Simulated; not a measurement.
# Timings for C3H5KZn: HF and r²SCAN

C3H5KZn has 10 atoms, and is taken here as neutral and with spin multiplicity 1. A run at the r²SCAN-D4/def2-SVP level (122 basis functions) took 3.6 s, on 2 threads of an Arm Neoverse V1.

Neighbour distances include: K–Zn 2.99 Å, K–C 2.85 to 3.37 Å, C–C 1.20 to 1.44 Å, K–H 1.80 Å. Single points, run with an electronic-structure code. Each run used 2 threads of an Arm Neoverse V1.
- r²SCAN-D4 (def2-SVP, 122 functions; no search from other starts): 3.6 s; energy −2495.92719 hartree
- HF (STO-3G, 51 functions): 1.9 s; energy −2465.20413 hartree

No cost ratio is given, since the runs differ in settings.

The r²SCAN-D4/def2-SVP run was launched with `dft run input.yaml --threads 2 --pin off --max-ram 4350MiB --events-out events.jsonl --progress --plain --runs-dir runs`.

Each time is the wall time of a single run on a host shared with other jobs, which makes it rough. The program was a development build of December 2026, and later builds may differ in speed. Unless noted, its times include a search for a lower state from other starts. The results hold for the settings shown, and need not be converged.
